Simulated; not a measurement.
# Timings for C4H9B2Cl: HF and r²SCAN

C4H9B2Cl (SMILES BC(BCl)CC=C) has 16 atoms, and is taken here as neutral and with spin multiplicity 1. A run at the r²SCAN-D4/def2-SVP level (147 basis functions) took 1.9 s, on 4 threads of an Arm Neoverse V2. Every run below took under ten seconds.

Neighbour distances include: B–Cl 1.69 Å, C–C 1.32 to 1.54 Å, B–C 1.57 to 1.58 Å, C–H 1.08 to 1.10 Å. Single points, run with an electronic-structure code. Hardware for each run: 4 threads of an Arm Neoverse V2.
- r²SCAN-D4 (def2-SVP, 147 functions; no search from other starts): 1.9 s; energy −667.26457 hartree
- HF (STO-3G, 48 functions): 0.16 s; energy −658.17665 hartree

No cost ratio is given, since the runs differ in settings.

The r²SCAN-D4/def2-SVP run was launched with `dft run input.yaml --threads 4 --pin off --max-ram 7830MiB --events-out events.jsonl --progress --plain --runs-dir runs`.

Each time is the wall time of a single run on a shared host, where other jobs can slow it. The times of the program are those of a development build of December 2026. Unless noted, its times include a search for a lower state from other starts. The results hold for the settings shown, and need not be converged.
